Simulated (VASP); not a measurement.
# Rh (Fm-3m) in VASP: settings compared

The runs below take Rh through optimise, elastic constants, with PBE, PBEsol.

All numbers are computed with VASP 6.6.1; they aren't measurements. Logs are shortened: lines on timing, memory, paths and dates and some standing lists are left out, and cuts for length are marked.

## (1) Starting point

Symmetry: Fm-3m, No. 225, cubic system. Conventional cell: a = 3.796 Å, b = 3.796 Å, c = 3.796 Å, α = 90.00°, β = 90.00°, γ = 90.00°. Around Rh (site symmetry m-3m) lie 12 Rh at 2.68 Å.

## (2) Optimise, PBE

POSCAR reads:

```
Rh
1.0
    0.0000000000      1.8978500000      1.8978500000
    1.8978500000      0.0000000000      1.8978500000
    1.8978500000      1.8978500000      0.0000000000
Rh
1
Direct
    0.0000000000      0.0000000000      0.0000000000
```

INCAR.step1 reads:

```
SYSTEM = Rh
GGA = PE
ISMEAR = 1
SIGMA = 0.15
LWAVE = .False.
LCHARG = .False.
NSW = 80
PREC = Normal
LASPH = .True.
LREAL = .False.
ALGO = Normal
EDIFF = 1E-5
NELM = 120
GGA_COMPAT = .False.
IBRION = 1
ISIF = 3
EDIFFG = -0.005
NELMIN = 4
ENCUT = 640
POTIM = 0.5
```

INCAR.step2 reads:

```
SYSTEM = Rh
GGA = PE
ISMEAR = 1
SIGMA = 0.15
LWAVE = .False.
LCHARG = .False.
PREC = Normal
LASPH = .True.
LREAL = .False.
ALGO = Normal
EDIFF = 1E-5
NELM = 120
GGA_COMPAT = .False.
ISIF = 2
ENCUT = 640
```

KPOINTS reads:

```
Automatic mesh
0
Gamma
  14 14 14
  0 0 0
```

Potentials or basis: VASP PAW PBE potentials, release 64 (Rh_pv).

Run with:

```console
$ cat potpaw_PBE.64/Rh_pv/POTCAR > POTCAR
$ cp INCAR.step1 INCAR
$ cp POSCAR.step1 POSCAR
$ mpirun -np 1 vasp_std > vasp.out
$ cp CONTCAR POSCAR
$ cp INCAR.step2 INCAR
$ mpirun -np 1 vasp_std > vasp.out
```

Run time: 22 min. Hardware: 1 thread of Intel Xeon Platinum 8375C at 2.90GHz (Ice Lake), shared host.

Caveat: least setting not reached in the range.

## (3) Elastic constants, PBE

INCAR reads:

```
SYSTEM = Rh
PREC     = Accurate       ! precision mode
ENCUT    = 600            ! plane-wave cutoff, eV
EDIFF    = 1E-8           ! SCF threshold, eV
ISMEAR   = -1             ! smearing method
SIGMA    = 0.05           ! smearing width, eV
LREAL    = .FALSE.        ! projectors in reciprocal space
LASPH    = .TRUE.         ! aspherical terms in the spheres
NELM     = 100            ! most SCF steps
ALGO     = Fast           ! electronic algorithm
ISIF     = 3              ! what is computed and relaxed
LWAVE    = .FALSE.        ! write WAVECAR
LCHARG   = .FALSE.        ! write CHGCAR
GGA      = PE             ! functional
NBANDS   = 14             ! bands
IBRION   = 6              ! ionic algorithm
NFREE    = 2            
POTIM    = 0.015          ! step
NSW      = 1              ! ionic steps
```

KPOINTS reads:

```
regular mesh
0
G
  9 9 9
  0 0 0
```

POSCAR is that of step 2.

Potentials or basis: VASP PAW PBE potentials, release 64 (Rh_pv).

Run with:

```console
$ cat potpaw_PBE.64/Rh_pv/POTCAR > POTCAR
$ mpirun -np 1 vasp_std > vasp.out
```

Wall time 5.5 min (1 thread of Intel Xeon 6975P-C, shared host); peak memory 0.21 GiB.

It converged, with:

| Item | Value |
| --- | --- |
| Elastic constants C11, C12, C44 | 482, 204, 219 GPa |
| Voigt bulk modulus | 296 GPa |

Elastic tensor in Voigt notation (GPa, in the Cartesian axes of the cell as first typed):
```
482 204 204   0   0   0
204 482 204   0   0   0
204 204 482   0   0   0
  0   0   0 219   0   0
  0   0   0   0 219   0
  0   0   0   0   0 219
```

Clamped-ion elastic tensor (GPa):
```
482 204 204   0   0   0
204 482 204   0   0   0
204 204 482   0   0   0
  0   0   0 219   0   0
  0   0   0   0 219   0
  0   0   0   0   0 219
```

On the elastic constants: the cell is under a pressure of 7.5 GPa, the mean of the first three numbers on OUTCAR's first "in kB" line. By the convention of its IBRION = 6 tables, VASP leaves the pressure out of the nine constants of the upper-left block (C11, C12, …, C33). The slopes of stress against strain, which give the moduli and decide stability, include it. So 7.5 GPa was added to those nine, and the others, such as C44, are unchanged. That makes C11 482 GPa in place of 474, and the Voigt bulk modulus 296 GPa in place of 289.

Caveat: the cell is under stress, which shifts elastic constants.

## (4) Elastic constants, PBEsol

INCAR reads:

```
SYSTEM = Rh
PREC = Accurate
ENCUT = 600
EDIFF = 1E-8
ISMEAR = -1
SIGMA = 0.05
LREAL = .FALSE.
LASPH = .TRUE.
NELM = 80
ALGO = Normal
ISIF = 3
LWAVE = .FALSE.
LCHARG = .TRUE.
GGA = PS
NBANDS = 14
IBRION = 6
NFREE = 2
POTIM = 0.015
NSW = 1
```

KPOINTS is that of step 3.

POSCAR is that of step 3.

Potentials or basis: VASP PAW PBE potentials, release 64 (Rh_pv).

Run with:

```console
$ cat potpaw_PBE.64/Rh_pv/POTCAR > POTCAR
$ mpirun -np 1 vasp_std > vasp.out
```

OUTCAR:

```text
SYSTEM = Rh
   PREC = Accurate
   ENCUT = 600
   EDIFF = 1E-8
   ISMEAR = -1
   LREAL = .FALSE.
   LASPH = .TRUE.
   NELM = 80
   ISIF = 3
   GGA = PS
   IBRION = 6
   NFREE = 2
   POTIM = 0.015
   NSW = 1

 ion  position               nearest neighbor table
   1  0.000  0.000  0.000-

  LATTYP: Found a face centered cubic cell.
 ALAT       =     3.7957000000
[... 842 lines left out ...]
      0.000000  0.000000  0.000000     0.393919   -0.919145    0.000000

   2 f/i=    0.000000 THz     0.000000 2PiTHz    0.000000 cm-1     0.000000 meV
             X         Y         Z           dx          dy          dz
      0.000000  0.000000  0.000000    -0.919145   -0.393919    0.000000

   3 f/i=    0.000000 THz     0.000000 2PiTHz    0.000000 cm-1     0.000000 meV
             X         Y         Z           dx          dy          dz
      0.000000  0.000000  0.000000     0.000000    0.000000    1.000000

--------------------------------------------------------------------------------------------------------

 ELASTIC MODULI CONTR FROM IONIC RELAXATION (kBar)
 Direction    XX          YY          ZZ          XY          YZ          ZX
 --------------------------------------------------------------------------------
 XX           0.0000      0.0000      0.0000      0.0000      0.0000      0.0000
 YY           0.0000      0.0000      0.0000      0.0000      0.0000      0.0000
 ZZ           0.0000      0.0000      0.0000      0.0000      0.0000      0.0000
 XY           0.0000      0.0000      0.0000      0.0000      0.0000      0.0000
 YZ           0.0000      0.0000      0.0000      0.0000      0.0000      0.0000
 ZX           0.0000      0.0000      0.0000      0.0000      0.0000      0.0000
 --------------------------------------------------------------------------------

 TOTAL ELASTIC MODULI (kBar)
 Direction    XX          YY          ZZ          XY          YZ          ZX
 --------------------------------------------------------------------------------
 XX        4717.3484   1866.6739   1866.6739      0.0000      0.0000     -0.0000
 YY        1866.6739   4717.3484   1866.6739      0.0000      0.0000      0.0000
 ZZ        1866.6739   1866.6739   4717.3484      0.0000      0.0000      0.0000
 XY           0.0000      0.0000      0.0000   2160.1778     -0.0000      0.0000
 YZ           0.0000      0.0000      0.0000     -0.0000   2160.1778      0.0000
 ZX          -0.0000      0.0000      0.0000      0.0000      0.0000   2160.1778
 --------------------------------------------------------------------------------
```

stdout:

```text
POSCAR found type information on POSCAR Rh
 POSCAR found :  1 types and       1 ions
 scaLAPACK will be used
 -----------------------------------------------------------------------------
|                                                                             |
|                                                                             |
|     You enforced a specific xc type in the INCAR file but a different       |
|     I HOPE YOU KNOW WHAT YOU ARE DOING!                                     |
|                                                                             |
 -----------------------------------------------------------------------------

 LDA part: xc-table for (Slater+PW92), standard interpolation
 POSCAR, INCAR and KPOINTS ok, starting setup
 FFT: planning ... GRIDC
 FFT: planning ... GRID_SOFT
 FFT: planning ... GRID
 WAVECAR not read
 entering main loop
 Found     1 degrees of freedom:
 Adding 6 more for cell shape distortion
 Finite differences POTIM= 0.01500 DOF=   7
 bond charge predicted
 Finite differences progress:
 bond charge predicted
 Finite differences progress:
 bond charge predicted
 Finite differences progress:
 bond charge predicted
 Finite differences progress:
 bond charge predicted
 Finite differences progress:
 bond charge predicted
 Finite differences progress:
 bond charge predicted
 Finite differences progress:
 bond charge predicted
 Finite differences progress:
 bond charge predicted
 Finite differences progress:
 bond charge predicted
 Finite differences progress:
 bond charge predicted
 Finite differences progress:
 bond charge predicted
 Finite differences progress:
 bond charge predicted
 Finite differences progress:
 bond charge predicted
 Finite differences progress:
```

It used 170 s of CPU time on 1 thread of Intel Xeon 6975P-C, on a shared host, which was overloaded at the time.

What came out:

| Item | Value |
| --- | --- |
| Elastic constants C11, C12, C44 | 468, 183, 216 GPa |
| Voigt bulk modulus | 278 GPa |

Elastic tensor in Voigt notation (GPa, in the Cartesian axes of the cell as first typed):
```
468 183 183   0   0   0
183 468 183   0   0   0
183 183 468   0   0   0
  0   0   0 216   0   0
  0   0   0   0 216   0
  0   0   0   0   0 216
```

Clamped-ion elastic tensor (GPa):
```
468 183 183   0   0   0
183 468 183   0   0   0
183 183 468   0   0   0
  0   0   0 216   0   0
  0   0   0   0 216   0
  0   0   0   0   0 216
```

On the elastic constants: here the cell is under a tension of 3.7 GPa (a pressure of −3.7 GPa), so 3.7 GPa was taken from the nine constants of the upper-left block (C11, C12, …, C33). That makes C11 468 GPa in place of 472, and the Voigt bulk modulus 278 GPa in place of 282. The table in the OUTCAR excerpt is as VASP printed it.

Caveat: the cell is under stress, which shifts elastic constants; the PAW data sets were made with another functional, which shifts forces and pressure a little.
